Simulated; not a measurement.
# The cost of calculations on Al3P2

Al3P2 has 5 atoms, and is taken here with a charge of +1 and with spin multiplicity 3, which need not be its ground state. A run at the CCSD(T)/def2-TZVPP level (210 basis functions) needed 10 min, on 4 threads of an Arm Neoverse V1, building on an earlier run.

Neighbour distances: P–P 2.29 Å, Al–P 2.40 to 2.52 Å. Single points, computed with an electronic-structure code. Settings: unrestricted; no search from other starts. Each run used 4 threads of an Arm Neoverse V1.

| Method | Basis | Energy (hartree) | Correlation energy (hartree) | Wall time | Notes |
| --- | --- | --- | --- | --- | --- |
| BLYP-D4 | def2-TZVP (185 functions) | −1409.84713 | – | 3.8 s | started from an earlier run |
| PBE-D4 | def2-TZVP (185 functions) | −1409.10157 | – | 3.7 s | started from an earlier run |
| B97M-V | def2-TZVP (185 functions) | −1409.43756 | – | 14 s | started from an earlier run |
| r²SCAN-D4 | def2-TZVP (185 functions) | −1409.65595 | – | 11 s | started from an earlier run |
| HF | STO-3G (45 functions) | −1390.68752 | – | 0.35 s |  |
| PBE0-D4 | def2-TZVP (185 functions) | −1409.20504 | – | 6.0 s | started from an earlier run |
| MP2 | def2-TZVP (185 functions) | −1407.47156 | −0.43720 | 4.8 s | 25 frozen orbitals; started from an earlier run |
| CCSD(T) | def2-TZVPP (210 functions) | −1407.55066 | −0.51593 | 10 min | 25 frozen orbitals; started from an earlier run |

No ratio to PBE-D4/def2-TZVP is drawn for the higher levels, because of different settings or a start from an earlier run. ⟨S²⟩ of the unrestricted determinant reaches 2.18, against 2.00 for a pure spin state.

The CCSD(T)/def2-TZVPP run was launched with `dft run in.yaml --threads 4 --pin off --events-out ev --progress --plain --max-ram 4787MiB`.

Times are wall-clock times, each measured once on a shared host, where other jobs can slow it. The times of the program are those of a development build of December 2026. The results hold for the settings shown, and need not be converged.
